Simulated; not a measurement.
# What PBE and B2PLYP cost for BPNH

BPNH has 4 atoms, and is taken here as neutral and with spin multiplicity 1. A run at the B2PLYP/def2-QZVPP level (214 basis functions) finished in 2.4 min, on 1 thread of an Arm Neoverse N1. Every run below took under ten minutes.

Neighbour distances: B–P 1.79 Å, B–N 1.29 Å, P–H 1.43 Å. Single points, computed with an electronic-structure code. Settings: def2-QZVPP (214 functions); unrestricted. Each one ran with 1 thread of an Arm Neoverse N1.

| Method | Energy (hartree) | Wall time | Notes |
| --- | --- | --- | --- |
| BLYP | −421.48633 | 89 s |  |
| PBE | −421.23389 | 1.9 min |  |
| B97M-V | −421.40632 | 2.8 min |  |
| r²SCAN | −421.41620 | 5.4 min |  |
| HF | −420.41735 | 97 s |  |
| B3LYP | −421.51579 | 76 s |  |
| PBE0 | −421.25565 | 78 s |  |
| ωB97M-V | −421.43741 | 2.9 min |  |
| B2PLYP | −421.30402 | 2.4 min | 7 frozen orbitals |

No ratio to PBE is drawn for the higher levels, because of searches for a lower state. ⟨S²⟩ of the unrestricted determinant reaches 0.95, against 0.00 for a pure spin state.

The B2PLYP run was launched with `dft run in.yaml --threads 1 --pin off --events-out ev --progress --plain --max-ram 2393MiB`.

Each time is the wall time of a single run on a host shared with other jobs, which makes it rough. The program was a development build of December 2026, and later builds may differ in speed. Unless noted, its times include a search for a lower state from other starts. Results belong to these settings; their convergence is not shown here.
